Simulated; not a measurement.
# The cost of calculations on RuSn23O48

The system is a supercell of composition RuSn23O48 with a charge of +1 per cell. A run at the HSE06 level (72 atoms, 1×1×1 k mesh) finished in 4.2 min, on 8 threads of an Intel Xeon Platinum 8488C (Sapphire Rapids), building on an earlier run.

Cell: 72 atoms, edges of 9.655, 9.655 and 9.714 Å, angles of 90°, 12.58 Å³ per atom. Single points with forces, computed with an electronic-structure code. Settings: a 1×1×1 k mesh; spin-polarised; total moment held.
- PBE (plane waves to 420 eV with PAW (an earlier set); started from an earlier run): 2.2 s on one NVIDIA H100 GPU and 4 threads of an AMD EPYC 7R13 (Zen 3); gap 0.26 eV, largest force 0.007 eV/Å, net moment 3.00 μB
- r²SCAN (plane waves to 500 eV with PAW (an earlier set)): 6.0 s on one NVIDIA H100 GPU and 4 threads of an AMD EPYC 7R13 (Zen 3); gap 0.91 eV, largest force 0.102 eV/Å, net moment 3.00 μB
- HSE06 (plane waves to 420 eV with PAW (an earlier set); started from an earlier run; also populations, field gradients and analysis of states): 4.2 min on 8 threads of an Intel Xeon Platinum 8488C (Sapphire Rapids); gap 2.07 eV, largest force 0.276 eV/Å, net moment 3.00 μB
- HSE06 (plane waves to 420 eV with PAW (an earlier set); started from an earlier run; also populations, field gradients and analysis of states): 41 s on one NVIDIA H100 GPU and 4 threads of an AMD EPYC 7R13 (Zen 3); gap 2.07 eV, largest force 0.276 eV/Å, net moment 3.00 μB

No ratio to PBE is drawn for r²SCAN, HSE06 (CPU) or HSE06 (GPU), since the runs differ in hardware or settings. The gap is 1.81 eV wider with HSE06 (CPU) than with PBE.

The HSE06 (CPU) run was launched with `dft run input.yaml --threads 8 --pin off --max-ram 19783MiB --backend cpu --events-out ev --progress --plain --runs-dir out`.

Each time is the wall time of a single run on a shared host, where other jobs can slow it. Other jobs may have used the GPU too. The program was a development build of December 2026, and later builds may differ in speed. With spin, its times can include a search for a lower state. Gaps lie between the cell's highest filled and lowest empty level on the k mesh. Results belong to these settings; their convergence is not shown here.
